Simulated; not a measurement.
Timings for GaAlSi2H3Cl: PBE0, CCSD(T) and more

GaAlSi2H3Cl has 8 atoms, and is taken here as neutral and with spin multiplicity 1. A run at the CCSD(T)/def2-SVP level (119 basis functions) needed 17 s, on 2 threads of an Intel Xeon Platinum 8259CL (Cascade Lake). Every run below took under a minute.

Neighbour distances include: Ga–Si 2.41 to 2.47 Å, Al–Cl 2.12 Å, Al–Si 2.42 to 2.45 Å, Ga–H 1.58 Å. Single points, computed with an electronic-structure code. Each one ran with 2 threads of an Intel Xeon Platinum 8259CL (Cascade Lake).

Method   Basis                       Energy (hartree)  Correlation energy (hartree)  HOMO–LUMO gap (eV)  Dipole (D)  Wall time  Notes
PBE0     def2-TZVPD (256 functions)  −3207.58453       –                             3.74                1.76        25 s       also forces
MP2      def2-TZVPP (258 functions)  −3205.04467       −0.72950                      –                   –           17 s       29 frozen orbitals
CCSD(T)  def2-SVP (119 functions)    −3204.28987       −0.66497                      –                   –           17 s       29 frozen orbitals

No ratio to PBE0/def2-TZVPD is drawn for MP2/def2-TZVPP or CCSD(T)/def2-SVP, since the runs differ in settings.

The CCSD(T)/def2-SVP run was launched with:
    dft run input.yaml --threads 2 --pin off --max-ram 4350MiB --events-out events.jsonl --progress --plain --runs-dir runs

Each time is the wall time of a single run on a host shared with other jobs, which makes it rough. The times of the program are those of a development build of December 2026. Unless noted, its times include a search for a lower state from other starts. Results belong to these settings; their convergence is not shown here.
